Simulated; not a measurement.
# CFNaSi: results and run times by method

CFNaSi (SMILES F[C]1=[Si+][Na-]1) has 4 atoms, and is taken here as neutral and with spin multiplicity 1. A run at the CCSD(T)/def2-TZVPP level (136 basis functions) took 60 s, on 1 thread of an Intel Xeon at 2.5 GHz (Skylake/Cascade Lake). Every run below took under five minutes.

Neighbour distances: Na–Si 2.80 Å, Si–C 1.67 Å, Na–C 2.49 Å, C–F 1.32 Å. Single points, run with an electronic-structure code. Hardware for each run: 1 thread of an Intel Xeon at 2.5 GHz (Skylake/Cascade Lake).
- PBE0 (def2-TZVPD, 155 functions; also forces): 11 s; energy −589.35152 hartree, HOMO–LUMO gap 3.51 eV, dipole 7.38 D
- CCSD(T) (def2-TZVPP, 136 functions; 8 frozen orbitals): 60 s; energy −588.78703 hartree, correlation energy −0.73557 hartree

No ratio is drawn from the two times, since the runs differ in settings.

Another geometry was used too. Neighbour distances: Na–Si 2.76 Å, Si–C 1.72 Å, Na–C 2.32 Å, C–F 1.40 Å. Single point, run with an electronic-structure code. Settings: def2-SVP (61 functions); no search from other starts. r²SCAN-D4 took 3.3 s on 1 thread of an Intel Xeon at 2.5 GHz (Skylake/Cascade Lake). Result: energy −589.24795 hartree.

The CCSD(T)/def2-TZVPP run was launched with `dft run input.yaml --threads 1 --pin off --max-ram 2610MiB --events-out events.jsonl --progress --plain --runs-dir runs`.

Each time is the wall time of a single run on a host shared with other jobs, which makes it rough. The times of the program are those of a development build of December 2026. Unless noted, its times include a search for a lower state from other starts. The results hold for the settings shown, and need not be converged.
